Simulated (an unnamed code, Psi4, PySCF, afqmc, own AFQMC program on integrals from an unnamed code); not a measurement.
C3H9N at 17 levels of theory: results, times and hardware

C3H9N (SMILES CC(C)N) has 13 atoms, and is taken here as neutral and with spin multiplicity 1. A run at the CCSD(T)/def2-QZVPP level (498 basis functions) needed 49 s in the unnamed code, on one NVIDIA H100 GPU and 2 threads of an AMD EPYC 7R13 (Zen 3).

Neighbour distances: C–N 1.46 Å, C–C 1.52 Å, N–H 1.01 Å, C–H 1.09 to 1.10 Å. Single points, run with the unnamed code.

Method     Basis                       Energy (hartree)  Correlation energy (hartree)  HOMO–LUMO gap (eV)  Dipole (D)  Wall time  Hardware                                            Notes
LDA        def2-TZVPP (250 functions)  −172.95859        –                             5.50                –           1.1 s      4 threads, Arm Neoverse V2
revPBE-D4  def2-TZVPP (250 functions)  −174.52853        –                             5.55                –           1.8 s      4 threads, Arm Neoverse V2
B97M-V     def2-TZVPP (250 functions)  −174.55160        –                             6.18                –           7.5 s      4 threads, Arm Neoverse V2
r²SCAN-D4  def2-TZVPP (250 functions)  −174.45043        –                             6.60                1.22        3.8 s      4 threads, Arm Neoverse V2                          also forces
HF         cc-pVDZ (101 functions)     −173.30280        –                             15.19               –           3.9 s      1 thread, Arm Neoverse V2
BHLYP-D4   def2-TZVPP (250 functions)  −174.45441        –                             9.83                –           2.1 s      4 threads, Arm Neoverse V2
HSE06-D4   def2-TZVPP (250 functions)  −174.33964        –                             7.04                –           2.1 s      4 threads, Arm Neoverse V2
PBE0-D4    def2-TZVPP (250 functions)  −174.35098        –                             7.82                –           2.2 s      4 threads, Arm Neoverse V2
B2PLYP     def2-TZVPP (250 functions)  −174.39548        –                             –                   –           4.0 s      4 threads, Arm Neoverse V2                          4 frozen orbitals
MP2        def2-QZVPP (498 functions)  −174.17133        −0.80189                      –                   –           19 s       4 threads, Arm Neoverse V2                          4 frozen orbitals
RPA@PBE    def2-TZVPP (250 functions)  −174.58233        −1.25870                      –                   –           3.9 s      4 threads, Arm Neoverse V2                          4 frozen orbitals
CCSD(T)    def2-TZVPP (250 functions)  −174.18794        −0.82720                      –                   –           1.7 min    4 threads, Arm Neoverse V2                          4 frozen orbitals
CCSD(T)    def2-QZVPP (498 functions)  −174.23934        −0.86990                      –                   –           49 s       1 × NVIDIA H100 + 2 threads, AMD EPYC 7R13 (Zen 3)  4 frozen orbitals

At the same numerical settings on the same kind of machine, B2PLYP/def2-TZVPP took about 3.8 times as long as LDA/def2-TZVPP, RPA@PBE/def2-TZVPP about 3.7 times and CCSD(T)/def2-TZVPP about 95 times. No ratio to LDA/def2-TZVPP is drawn for r²SCAN-D4/def2-TZVPP, MP2/def2-QZVPP or CCSD(T)/def2-QZVPP, since the runs differ in hardware or settings. MP2/def2-QZVPP gives 92 % of the correlation energy of CCSD(T)/def2-QZVPP. A busy host probably lengthened the run of CCSD(T)/def2-QZVPP.

Another geometry was used too. Neighbour distances: C–N 1.46 Å, C–C 1.52 Å, N–H 1.02 Å, C–H 1.10 to 1.11 Å. Single point, computed with afqmc (an in-house AFQMC program). Settings: def2-TZVP (178 functions); 26 correlated electrons; integrals made beforehand. AFQMC/CISD (phaseless, with the CISD trial state; statistical error 0.76 millihartree) result: energy −174.16194 hartree.

Another geometry was used too. Neighbour distances: C–N 1.45 Å, C–C 1.52 Å, N–H 1.02 Å, C–H 1.10 to 1.11 Å. NMR calculations, run with PySCF 2.14.0 (with in-house routines). Settings: pcSseg-2 (270 functions); density fitting. Each run used 1 thread of an Arm Neoverse N1.

Method  Mean C shielding (ppm)  Mean H shielding (ppm)  HOMO–LUMO gap (eV)
PBE     144.4                   30.02                   5.20
B3LYP   144.3                   30.23                   6.85

Neighbour distances: C–N 1.46 Å, C–C 1.52 Å, N–H 1.01 Å, C–H 1.09 to 1.10 Å. Single points, run with Psi4 1.11. Settings: density fitting. Each one ran with 2 threads of an Intel Xeon 6975P-C (Granite Rapids).

Method     Basis                       Energy (hartree)  Correlation energy (hartree)  HOMO–LUMO gap (eV)  Dipole (D)  Notes
PBE-D4     def2-TZVPP (250 functions)  −174.32311        –                             5.53                1.20
r²SCAN-D4  def2-TZVPP (250 functions)  −174.45054        –                             6.60                1.22
B3LYP-D4   def2-TZVPP (250 functions)  −174.58087        –                             7.24                1.24
MP2        def2-QZVPP (498 functions)  −174.17104        −0.80167                      –                   –           4 frozen orbitals; density fitting for correlation
CCSD(T)    def2-TZVPP (250 functions)  −174.18839        −0.82771                      –                   –           4 frozen orbitals; density fitting for correlation

No ratio to PBE-D4/def2-TZVPP is drawn for the higher levels, since the runs differ in settings.

The CCSD(T)/def2-QZVPP run was launched with:
    dft run in.yaml --threads 2 --pin off --events-out ev --progress --plain --max-ram 32768MiB --backend cuda --devices 0, --max-vram 18GiB

Each time is the wall time of a single run on a host shared with other jobs, which makes it rough. Other jobs may have used the GPU too. The times of the unnamed code are those of a development build of December 2026. Unless noted, its times include a search for a lower state from other starts. The results hold for the settings shown, and need not be converged.
